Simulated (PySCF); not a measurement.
# How long does B3LYP take for C15H14O4?

C15H14O4 (SMILES COc1ccc(COc2ccc(C(=O)O)cc2)cc1) has 33 atoms, and is taken here as neutral and with spin multiplicity 1. An NMR calculation at the B3LYP/pcSseg-1 level (393 basis functions) took 4.7 min in PySCF, on 1 thread of an Intel Xeon at 2.3 GHz.

Neighbour distances: C–O 1.21 to 1.42 Å, C–C 1.37 to 1.51 Å, O–H 0.97 Å, C–H 1.08 to 1.10 Å. NMR calculations, run with PySCF 2.14.0 (with in-house routines). Settings: pcSseg-1 (393 functions); density fitting. Hardware for each run: 1 thread of an Intel Xeon at 2.3 GHz.
- PBE: 5.7 min; mean C shielding 56.7 ppm, mean H shielding 25.40 ppm, HOMO–LUMO gap 3.64 eV
- B3LYP: 4.7 min; mean C shielding 53.2 ppm, mean H shielding 25.58 ppm, HOMO–LUMO gap 5.10 eV
- PBE0: 4.3 min; mean C shielding 59.1 ppm, mean H shielding 25.39 ppm, HOMO–LUMO gap 5.49 eV

On like hardware and at like settings, B3LYP took about 0.84 times as long as PBE. A ratio under one can come from fewer iterations or a quieter host. No ratio to PBE is drawn for PBE0, because of possibly different loads on the hosts.

Times are wall-clock times, each measured once on a shared host, where other jobs can slow it. Results belong to these settings; their convergence is not shown here.
